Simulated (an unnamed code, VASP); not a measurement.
# How long does HSE06 take for Ga4SbP3?

The system is a crystal of composition Ga4SbP3. A run at the HSE06 level (8 atoms, 4×4×2 k mesh) needed 49 s in the unnamed code, on 4 threads of an AMD EPYC 9R45 (Zen 5).

Cell: 8 atoms, space group P-4m2, edges of 3.976, 3.976 and 11.236 Å, angles of 90°, 22.20 Å³ per atom. Single points with forces, stress and bands on a path, computed with the unnamed code. Settings: no spin polarisation. Each run used 4 threads of an AMD EPYC 9R45 (Zen 5).

| Method | Basis | k mesh | Gap (eV) | Pressure (GPa) | Largest force (eV/Å) | Wall time | Notes |
| --- | --- | --- | --- | --- | --- | --- | --- |
| PBE | PAW, 420 eV | 6×6×2 | 0.69 | 2.3 | 0.054 | 5.0 s | also fields on a grid |
| r²SCAN | PAW, 500 eV | 6×6×2 | 1.05 | 0.0 | 0.003 | 3.6 s |  |
| HSE06 | PAW, 420 eV | 4×4×2 | 1.44 | 0.6 | 0.025 | 49 s |  |
| PBE0 | PAW, 420 eV | 4×4×2 | 2.09 | 0.3 | 0.026 | 48 s |  |

No ratio to PBE is drawn for r²SCAN, HSE06 or PBE0, since the runs differ in settings.

Starting cell: 8 atoms, space group P-4m2, edges of 4.018, 4.018 and 11.356 Å, angles of 90°, 22.92 Å³ per atom. Relaxation of cell and atoms, computed with VASP 6.6.1. Settings: plane waves to 600 eV with PAW (Ga_d, P, Sb); a 6×6×2 k mesh; no spin polarisation. r²SCAN result: relaxed volume 22.19 Å³/atom, gap 1.04 eV.

The HSE06 run was launched with `dft run input.yaml --threads 4 --pin off --max-ram 6451MiB --backend cpu --events-out ev --progress --plain --runs-dir out`.

Times are wall-clock times, each measured once on a shared host, where other jobs can slow it. The times of the unnamed code are those of a development build of December 2026. Gaps are read on the k mesh, which can miss the band edges. The results hold for the settings shown, and need not be converged.
